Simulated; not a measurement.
The cost of calculations on CHF2NOSn

CHF2NOSn (SMILES O=C=[N][SnH]([F])[F]) has 7 atoms, and is taken here as neutral and with spin multiplicity 1. A run at the CCSD(T)/def2-TZVPP level (219 basis functions) took 3.7 s, on one NVIDIA H100 GPU and 2 threads of an AMD EPYC 7R13 (Zen 3). Every run below took under ten seconds.

Neighbour distances include: Sn–F 1.90 Å, Sn–N 1.98 Å, C–O 1.16 Å, C–N 1.21 Å. Single points, computed with an electronic-structure code. Settings: core potential.

Method      Basis                       Energy (hartree)  Correlation energy (hartree)  HOMO–LUMO gap (eV)  Dipole (D)  Wall time  Hardware                                            Notes
BLYP-D4     def2-TZVPP (219 functions)  −582.84137        –                             4.74                –           2.2 s      2 threads, AMD EPYC 7R13 (Zen 3)
revPBE-D4   def2-TZVPP (219 functions)  −582.86449        –                             4.90                –           2.2 s      2 threads, AMD EPYC 7R13 (Zen 3)
B97M-V      def2-TZVPP (219 functions)  −582.82249        –                             5.44                –           7.5 s      2 threads, AMD EPYC 7R13 (Zen 3)
r²SCAN-D4   def2-TZVPP (219 functions)  −582.83711        –                             5.47                3.37        5.5 s      2 threads, AMD EPYC 7R13 (Zen 3)                    also forces
HSE06-D4    def2-TZVPP (219 functions)  −582.53134        –                             6.53                –           3.7 s      2 threads, AMD EPYC 7R13 (Zen 3)
PBE0-D4     def2-TZVPP (219 functions)  −582.54876        –                             7.31                –           3.5 s      2 threads, AMD EPYC 7R13 (Zen 3)
r²SCANh-D4  def2-TZVPP (219 functions)  −582.80026        –                             6.37                –           5.5 s      2 threads, AMD EPYC 7R13 (Zen 3)
PBE-QIDH    def2-TZVPP (219 functions)  −582.29849        –                             –                   –           7.5 s      2 threads, AMD EPYC 7R13 (Zen 3)                    9 frozen orbitals
MP2         def2-QZVPP (397 functions)  −581.94855        −1.68311                      –                   –           3.1 s      1 × NVIDIA H100 + 2 threads, AMD EPYC 7R13 (Zen 3)  9 frozen orbitals
RPA@PBE     def2-TZVPP (219 functions)  −582.18043        −2.02934                      –                   –           6.5 s      2 threads, AMD EPYC 7R13 (Zen 3)                    9 frozen orbitals
CCSD(T)     def2-TZVPP (219 functions)  −581.66395        −1.41911                      –                   –           3.7 s      1 × NVIDIA H100 + 2 threads, AMD EPYC 7R13 (Zen 3)  9 frozen orbitals

On like hardware and at like settings, PBE0-D4/def2-TZVPP took about 1.6 times as long as BLYP-D4/def2-TZVPP, PBE-QIDH/def2-TZVPP about 3.4 times and RPA@PBE/def2-TZVPP about 3.0 times. No ratio to BLYP-D4/def2-TZVPP is drawn for r²SCAN-D4/def2-TZVPP, MP2/def2-QZVPP or CCSD(T)/def2-TZVPP, since the runs differ in hardware or settings.

The CCSD(T)/def2-TZVPP run was launched with:
    dft run in.yaml --threads 2 --pin off --events-out ev --progress --plain --max-ram 31744MiB --backend cuda --devices 0, --max-vram 18GiB

Times are wall-clock times, each measured once on a host shared with other jobs, which makes it rough. Other jobs may have used the GPU too. The program was a development build of December 2026, and later builds may differ in speed. Unless noted, its times include a search for a lower state from other starts. Results belong to these settings; their convergence is not shown here.
